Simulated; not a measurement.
Timings for CH3NNa: PBE, CCSD(T) and more

CH3NNa has 6 atoms, and is taken here as neutral and with spin multiplicity 2. A run at the CCSD(T)/def2-TZVPP level (136 basis functions) finished in 58 s, on 2 threads of an Arm Neoverse V2.

Neighbour distances: Na–N 2.54 Å, C–N 1.26 Å, N–H 1.02 Å, C–H 1.09 Å. Single points, computed with an electronic-structure code. Settings: def2-TZVPP (136 functions); unrestricted. Each run used 2 threads of an Arm Neoverse V2.

Method     Energy (hartree)  Correlation energy (hartree)  Wall time  Notes
PBE-D4     −256.72054        –                             6.0 s
r²SCAN-D4  −256.86369        –                             14 s
B3LYP-D4   −256.97801        –                             4.2 s
PBE0-D4    −256.73905        –                             3.8 s
ωB97M-V    −256.88931        –                             12 s
CCSD(T)    −256.50779        −0.57630                      58 s       3 frozen orbitals

No ratio to PBE-D4 is drawn for the higher levels, because of different settings or searches for a lower state.

The CCSD(T) run was launched with:
    dft run in.yaml --threads 2 --pin off --events-out ev --progress --plain --max-ram 4352MiB

Times are wall-clock times, each measured once on a shared host, where other jobs can slow it. The times of the program are those of a development build of December 2026. Unless noted, its times include a search for a lower state from other starts. The results hold for the settings shown, and need not be converged.
